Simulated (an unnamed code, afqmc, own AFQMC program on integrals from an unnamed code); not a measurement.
# ZnH2O at 8 levels of theory: results, times and hardware

ZnH2O has 4 atoms, and is taken here as neutral and with spin multiplicity 3, which need not be its ground state. A run at the CCSDT(Q)/def2-SVP level (55 basis functions) needed 9.5 s in the unnamed code, on one NVIDIA H100 GPU and 1 thread of an AMD EPYC 7R13 (Zen 3).

Neighbour distances: Zn–O 1.90 Å, Zn–H 1.87 Å, O–H 0.96 Å. The geometry need not be a minimum. Single points, computed with the unnamed code. Settings: def2-SVP (55 functions); unrestricted.

| Method | Energy (hartree) | Correlation energy (hartree) | Wall time | Hardware | Notes |
| --- | --- | --- | --- | --- | --- |
| PBE | −1855.02039 | – | 1.2 s | 1 thread, AMD EPYC 7R13 (Zen 3) |  |
| r²SCAN | −1855.32760 | – | 2.2 s | 1 thread, AMD EPYC 7R13 (Zen 3) |  |
| B3LYP | −1855.42627 | – | 1.8 s | 1 thread, AMD EPYC 7R13 (Zen 3) |  |
| PBE0 | −1855.04483 | – | 1.8 s | 1 thread, AMD EPYC 7R13 (Zen 3) |  |
| ωB97M-V | −1855.23952 | – | 7.5 s | 1 thread, AMD EPYC 7R13 (Zen 3) |  |
| B2PLYP | −1854.96832 | – | 2.1 s | 1 thread, AMD EPYC 7R13 (Zen 3) | 10 frozen orbitals |
| CCSDT(Q) | −1853.89185 | −0.48530 | 9.5 s | 1 × NVIDIA H100 + 1 thread, AMD EPYC 7R13 (Zen 3) | 10 frozen orbitals |

No ratio to PBE is drawn for the higher levels, because of different hardware or searches for a lower state.

The geometry is the same as above. Single point, run with afqmc (an in-house AFQMC program). Settings: def2-SVP (55 functions); unrestricted; 20 correlated electrons; integrals made beforehand; AFQMC/HF (phaseless, with the HF trial state; statistical error 1.51 millihartree) on one NVIDIA H100 GPU and 2 threads of an AMD EPYC 7R13 (Zen 3). Result: energy −1853.89016 hartree.

The CCSDT(Q) run was launched with `dft run in.yaml --threads 1 --pin off --events-out ev --progress --plain --max-ram 16896MiB --backend cuda --devices 0, --max-vram 18GiB`.

Each time is the wall time of a single run on a shared host, where other jobs can slow it. Other jobs may have used the GPU too. The times of the unnamed code are those of a development build of December 2026. Unless noted, its times include a search for a lower state from other starts. Results belong to these settings; their convergence is not shown here.
